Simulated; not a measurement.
# The cost of calculations on InSiHOF

InSiHOF (SMILES F[Si-]1[OH+][In]1) has 5 atoms, and is taken here as neutral and with spin multiplicity 2. A run at the CCSD(T)/def2-SVP level (77 basis functions) took 14 s, on 1 thread of an Intel Xeon 6975P-C (Granite Rapids). Every run below took under a minute.

Neighbour distances include: In–Si 2.97 Å, In–O 2.49 Å, Si–F 1.67 Å, Si–O 1.77 Å. Single points, computed with an electronic-structure code. Settings: unrestricted; core potential. Each run used 1 thread of an Intel Xeon 6975P-C (Granite Rapids).
- PBE0 (def2-TZVPD, 188 functions; also forces): 11 s; energy −655.17561 hartree, dipole 2.94 D
- MP2 (def2-TZVPP, 168 functions; 11 frozen orbitals): 9.9 s; energy −654.05870 hartree, correlation energy −0.85290 hartree
- CCSD(T) (def2-SVP, 77 functions; 11 frozen orbitals): 14 s; energy −653.42314 hartree, correlation energy −0.55518 hartree

No ratio to PBE0/def2-TZVPD is drawn for MP2/def2-TZVPP or CCSD(T)/def2-SVP, since the runs differ in settings.

The CCSD(T)/def2-SVP run was launched with `dft run input.yaml --threads 1 --pin off --max-ram 2610MiB --events-out events.jsonl --progress --plain --runs-dir runs`.

Each time is the wall time of a single run on a shared host, where other jobs can slow it. The times of the program are those of a development build of December 2026. Unless noted, its times include a search for a lower state from other starts. Results belong to these settings; their convergence is not shown here.
